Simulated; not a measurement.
# ZnH2O2: results and run times by method

The system is a crystal of composition ZnH2O2. A run at the HSE06 level (5 atoms, 6×6×4 k mesh) finished in 2.4 min, on 4 threads of an Intel Xeon at 2.5 GHz (Skylake/Cascade Lake). Every run below took under five minutes.

Cell: 5 atoms, space group P-3m1, edges of 3.174, 3.174 and 4.524 Å, angles of 90°, 90° and 60°, 7.90 Å³ per atom. Single points with forces and stress, run with an electronic-structure code. Settings: no spin polarisation.

| Method | Basis | k mesh | Gap (eV) | Pressure (GPa) | Largest force (eV/Å) | Wall time | Hardware | Notes |
| --- | --- | --- | --- | --- | --- | --- | --- | --- |
| PBE | PAW, 420 eV | 12×12×6 | 2.61 | 7.0 | 0.351 | 15 s | 4 threads, Intel Xeon at 2.5 GHz (Skylake/Cascade Lake) | also bands on a path and fields on a grid |
| r²SCAN | PAW, 500 eV | 6×6×4 | 3.20 | 1.1 | 0.070 | 2.9 s | 4 threads, Arm Neoverse N1 |  |
| HF | PAW, 420 eV | 6×6×4 | 13.98 | 2.1 | 1.756 | 1.8 min | 4 threads, Intel Xeon at 2.5 GHz (Skylake/Cascade Lake) | also bands on a path |
| HSE06 | PAW, 420 eV | 6×6×4 | 4.56 | 2.1 | 0.275 | 2.4 min | 4 threads, Intel Xeon at 2.5 GHz (Skylake/Cascade Lake) | also bands on a path |
| PBE0 | PAW, 420 eV | 6×6×4 | 5.29 | 1.9 | 0.269 | 2.7 min | 4 threads, Intel Xeon at 2.5 GHz (Skylake/Cascade Lake) | also bands on a path |

With matching settings and hardware, PBE0 took about 1.5 times as long as HF.

Starting cell: 5 atoms, space group P-3m1, edges of 3.219, 3.219 and 4.548 Å, angles of 90°, 90° and 60°, 8.16 Å³ per atom. Relaxations of cell and atoms, computed with an electronic-structure code. Settings: a 12×12×6 k mesh; no spin polarisation. Hardware for each run: 4 threads of an Intel Xeon at 2.5 GHz (Skylake/Cascade Lake).

| Method | Basis | Relaxed volume (Å³/atom) | Gap (eV) | Wall time | Notes |
| --- | --- | --- | --- | --- | --- |
| PBE-D4 | PAW, 420 eV | 8.18 | 2.48 | 48 s |  |
| r²SCAN+rVV10 | PAW, 500 eV | 7.90 | 3.14 | 1.9 min | also fields on a grid |

No cost ratio is given, since the runs differ in settings.

The HSE06 run was launched with `dft run input.yaml --threads 4 --pin off --max-ram 5529MiB --backend cpu --events-out ev --progress --plain --runs-dir out`.

Each time is the wall time of a single run on a shared host, where other jobs can slow it. The times of the program are those of a development build of December 2026. Gaps are read on the k mesh, which can miss the band edges. The results hold for the settings shown, and need not be converged.
